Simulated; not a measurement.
# The cost of calculations on C3HLi

C3HLi (SMILES [Li][C]=C=[CH+]) has 5 atoms, and is taken here with a charge of +1 and with spin multiplicity 2. A run at the CCSD(T)/def2-TZVP level (113 basis functions) needed 15 s, on 2 threads of an Arm Neoverse N1. Every run below took under a minute.

Neighbour distances: C–C 1.25 to 1.30 Å, Li–C 2.03 Å, C–H 1.07 Å. Single points, computed with an electronic-structure code. Settings: unrestricted. Hardware for each run: 2 threads of an Arm Neoverse N1.
- PBE0 (def2-TZVPD, 137 functions; also forces): 11 s; energy −121.89959 hartree
- CCSD(T) (def2-TZVP, 113 functions; 3 frozen orbitals): 15 s; energy −121.79049 hartree, correlation energy −0.46794 hartree

No ratio is drawn from the two times, since the runs differ in settings. ⟨S²⟩ of the unrestricted determinant reaches 1.13, against 0.75 for a pure spin state. The T1 diagnostic reaches 0.055, so coupled cluster is less dependable here than usual.

Another geometry was used too. Neighbour distances: C–C 1.25 to 1.29 Å, Li–C 2.04 Å, C–H 1.06 Å. Single point, computed with an electronic-structure code. Settings: def2-SVP (56 functions); unrestricted; no search from other starts. r²SCAN-D4 took 2.5 s on 2 threads of an Arm Neoverse N1. Result: energy −121.85901 hartree.

The CCSD(T)/def2-TZVP run was launched with `dft run input.yaml --threads 2 --pin off --max-ram 4350MiB --events-out events.jsonl --progress --plain --runs-dir runs`.

Each time is the wall time of a single run on a shared host, where other jobs can slow it. The times of the program are those of a development build of December 2026. Unless noted, its times include a search for a lower state from other starts. The results hold for the settings shown, and need not be converged.
